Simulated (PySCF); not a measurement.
CeF2 at 2 levels of theory: results, times and hardware

CeF2 has 3 atoms, and is taken here with a charge of +1 and with spin multiplicity 1. A run at the TPSS level (61 basis functions) needed 1.9 s in PySCF, on 2 threads of an Arm Neoverse V2, building on an earlier run. Every run below took under ten seconds.

Neighbour distances: Ce–F 2.02 Å. Single points with forces, computed with PySCF 2.14.0. Settings: Ce lcecp-1-SVP with ECP47, F def2-SVP (61 functions); density fitting; one f electron in the core, outside the multiplicity; started from an earlier run. Each one ran with 2 threads of an Arm Neoverse V2.

Method  Energy (hartree)  HOMO–LUMO gap (eV)  Wall time
BP86    −231.74175        5.96                1.5 s
TPSS    −231.70428        6.01                1.9 s

No cost ratio is given, because of a start from an earlier run.

The TPSS run was launched with:
    OMP_NUM_THREADS=2 python run.py

Times are wall-clock times, each measured once on a shared host, where other jobs can slow it. Results belong to these settings; their convergence is not shown here.
